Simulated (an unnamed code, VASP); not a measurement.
# The cost of calculations on NHCl3

The system is a crystal of composition NHCl3. A run at the r²SCAN-D3(BJ) level (5 atoms, 8×8×8 k mesh) needed 12 min in VASP, with 1 MPI rank on an AMD EPYC 7R13 (Zen 3).

Starting cell: 5 atoms, space group Pm-3m, edges of 4.459 Å, angles of 90°, 17.74 Å³ per atom. Relaxation of cell and atoms, run with the unnamed code. Further output: populations. Settings: plane waves to 420 eV with PAW; an 8×8×8 k mesh; spin-polarised; PBE-D3(BJ). Result: relaxed volume 16.50 Å³/atom, no gap, net moment 0.66 μB.

Another cell: 5 atoms, space group Pm-3m, edges of 4.353 Å, angles of 90°, 16.50 Å³ per atom. Single point with populations and fields on a grid, run with VASP 6.6.1. Settings: plane waves to 660 eV with PAW (Cl, H, N); an 8×8×8 k mesh; spin-polarised. r²SCAN-D3(BJ) took 12 min with 1 MPI rank on an AMD EPYC 7R13 (Zen 3). Result: no gap, pressure −0.4 GPa, net moment 0.87 μB.

The time of r²SCAN-D3(BJ) includes a first step with PBE, which took 2.2 min. A busy host probably lengthened the run of r²SCAN-D3(BJ).

Each step of the r²SCAN-D3(BJ) run was launched with `mpirun -np 1 vasp_std > vasp.out`.

Each time is the wall time of a single run on a host shared with other jobs, which makes it rough. The unnamed code was a development build of December 2026. Results belong to these settings; their convergence is not shown here.
